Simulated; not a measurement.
What PBE and B3LYP cost for C12H24O18Sn6

C12H24O18Sn6 has 60 atoms, and is taken here with a charge of +1 and with spin multiplicity 2. A run at the B3LYP-D4/def2-SVP level (696 basis functions) took 25 s, on one NVIDIA H100 GPU and 4 threads of an AMD EPYC 7R13 (Zen 3), building on an earlier run. Every run below took under a minute.

Neighbour distances include: Sn–Sn 3.26 Å, Sn–O 2.13 to 2.20 Å, C–O 1.27 Å, C–C 1.51 Å. Single points, run with an electronic-structure code. Settings: def2-SVP (696 functions); unrestricted; no search from other starts; density fitting; core potential. Each run used one NVIDIA H100 GPU and 4 threads of an AMD EPYC 7R13 (Zen 3).

Method    Energy (hartree)  Wall time  Notes
PBE-D4    −3108.61850       29 s       started from an earlier run
B3LYP-D4  −3111.02378       25 s       started from an earlier run
PBE0-D4   −3108.61551       26 s

No ratio to PBE-D4 is drawn for B3LYP-D4 or PBE0-D4, because of different settings or a start from an earlier run.

The B3LYP-D4 run was launched with:
    dft run in.yaml --threads 4 --pin off --events-out ev --progress --plain --max-ram 46080MiB --backend cuda --devices 0, --max-vram 37GiB

Each time is the wall time of a single run on a host shared with other jobs, which makes it rough. Other jobs may have used the GPU too. The times of the program are those of a development build of December 2026. The results hold for the settings shown, and need not be converged.
